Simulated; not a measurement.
# Timings for C6H10O2Sn: BLYP, CCSD(T) and more

C6H10O2Sn (SMILES CC1=CC(C)=[O+][Sn-]([CH3])[O]1) has 19 atoms, and is taken here as neutral and with spin multiplicity 1. A run at the CCSD(T)/def2-TZVPP level (438 basis functions) needed 44 s, on one NVIDIA H100 GPU and 4 threads of an AMD EPYC 7R13 (Zen 3). Every run below took under a minute.

Neighbour distances include: Sn–O 2.17 Å, Sn–C 2.19 Å, C–O 1.27 Å, C–C 1.40 to 1.50 Å. Single points, run with an electronic-structure code. Settings: core potential. Each run used one NVIDIA H100 GPU and 4 threads of an AMD EPYC 7R13 (Zen 3).

| Method | Basis | Energy (hartree) | Correlation energy (hartree) | HOMO–LUMO gap (eV) | Dipole (D) | Wall time | Notes |
| --- | --- | --- | --- | --- | --- | --- | --- |
| BLYP-D4 | def2-TZVPP (438 functions) | −599.47171 | – | 2.43 | – | 4.1 s |  |
| revPBE-D4 | def2-TZVPP (438 functions) | −599.60127 | – | 2.44 | – | 4.2 s |  |
| B97M-V | def2-TZVPP (438 functions) | −599.58546 | – | 2.81 | – | 6.5 s |  |
| r²SCAN-D4 | def2-TZVPP (438 functions) | −599.49127 | – | 2.77 | 2.67 | 5.5 s | also forces |
| HSE06-D4 | def2-TZVPP (438 functions) | −599.16611 | – | 3.51 | – | 3.4 s |  |
| PBE0-D4 | def2-TZVPP (438 functions) | −599.18937 | – | 4.28 | – | 4.1 s |  |
| ωB97X-V | def2-TZVPP (438 functions) | −599.47831 | – | 8.56 | – | 9.0 s |  |
| B2PLYP | def2-TZVPP (438 functions) | −599.09555 | – | – | – | 6.0 s | 12 frozen orbitals |
| MP2 | def2-QZVPP (838 functions) | −598.41289 | −2.08327 | – | – | 6.0 s | 12 frozen orbitals |
| RPA@PBE | def2-TZVPP (438 functions) | −598.96637 | −2.76982 | – | – | 5.5 s | 12 frozen orbitals |
| CCSD(T) | def2-TZVPP (438 functions) | −598.19406 | −1.88391 | – | – | 44 s | 12 frozen orbitals |

No ratio to BLYP-D4/def2-TZVPP is drawn for the higher levels, because of different settings or a GPU on a shared host.

The CCSD(T)/def2-TZVPP run was launched with `dft run in.yaml --threads 4 --pin off --events-out ev --progress --plain --max-ram 46080MiB --backend cuda --devices 0, --max-vram 37GiB`.

Times are wall-clock times, each measured once on a shared host, where other jobs can slow it. Other jobs may have used the GPU too. The program was a development build of December 2026, and later builds may differ in speed. Unless noted, its times include a search for a lower state from other starts. The results hold for the settings shown, and need not be converged.
